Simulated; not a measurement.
# How long does RPA@PBE take for NaSn6?

NaSn6 has 7 atoms, and is taken here with a charge of −1 and with spin multiplicity 1. A run at the RPA@PBE/def2-SVPD level (210 basis functions) finished in 25 s, on 4 threads of an Arm Neoverse V1, building on an earlier run. Every run below took under a minute.

Neighbour distances: Sn–Sn 2.96 to 3.15 Å, Na–Sn 3.11 to 3.21 Å. Single points, run with an electronic-structure code. Settings: no search from other starts; core potential; started from an earlier run. Hardware for each run: 4 threads of an Arm Neoverse V1.

| Method | Basis | Energy (hartree) | Correlation energy (hartree) | HOMO–LUMO gap (eV) | Wall time | Notes |
| --- | --- | --- | --- | --- | --- | --- |
| PBE-D4 | def2-TZVPD (371 functions) | −1448.38373 | – | 0.75 | 17 s | also forces |
| B97M-V | def2-TZVPD (371 functions) | −1448.38794 | – | 0.90 | 54 s |  |
| r²SCAN-D4 | def2-TZVPD (371 functions) | −1448.93305 | – | 0.90 | 29 s |  |
| BHLYP-D4 | def2-TZVPD (371 functions) | −1448.04123 | – | 2.78 | 38 s |  |
| PBE0-D4 | def2-TZVPD (371 functions) | −1448.42926 | – | 1.89 | 45 s |  |
| r²SCAN0-D4 | def2-TZVPD (371 functions) | −1448.75449 | – | 1.98 | 53 s |  |
| MP2 | def2-SVPD (210 functions) | −1442.85345 | −0.72407 | – | 13 s | 25 frozen orbitals |
| RPA@PBE | def2-SVPD (210 functions) | −1443.11952 | −1.07174 | – | 25 s | 25 frozen orbitals |

No ratio to PBE-D4/def2-TZVPD is drawn for the higher levels, since the runs differ in settings.

The RPA@PBE/def2-SVPD run was launched with `dft run in.yaml --threads 4 --pin off --events-out ev --progress --plain --max-ram 4787MiB`.

Each time is the wall time of a single run on a shared host, where other jobs can slow it. The times of the program are those of a development build of December 2026. The results hold for the settings shown, and need not be converged.
